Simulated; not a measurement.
# The cost of calculations on BN2H6F

BN2H6F has 10 atoms, and is taken here as neutral and with spin multiplicity 1. A geometry optimisation at the B3LYP-D4/6-31G* level (72 basis functions) took 19 s, on 2 threads of an Arm Neoverse V1.

Neighbour distances at the start: B–F 1.35 Å, B–N 1.40 Å, N–H 1.01 to 1.04 Å, B–H 1.19 Å. No bond of normal length joins BNH3F and NH3, which come within 1.87 Å. Geometry optimisation, computed with an electronic-structure code. Settings: 6-31G* (72 functions). B3LYP-D4 took 19 s on 2 threads of an Arm Neoverse V1. Result: energy −237.90494 hartree, dipole 3.27 D.

Neighbour distances at the start: B–F 1.34 Å, B–N 1.40 Å, N–H 1.01 to 1.04 Å, B–H 1.21 Å. No bond of normal length joins BNH3F and NH3, which come within 2.12 Å. Geometry optimisation, computed with an electronic-structure code. Settings: def2-SVP (86 functions). r²SCAN took 77 s on 2 threads of an Arm Neoverse V1. Result: energy −237.60399 hartree, dipole 4.21 D.

The B3LYP-D4/6-31G* run was launched with `dft run input.yaml --threads 2 --pin off --max-ram 3072MiB --backend cpu --events-out ev --progress --plain --runs-dir out`.

Times are wall-clock times, each measured once on a shared host, where other jobs can slow it. The program was a development build of December 2026, and later builds may differ in speed. Unless noted, its times include a search for a lower state from other starts. Results belong to these settings; their convergence is not shown here.
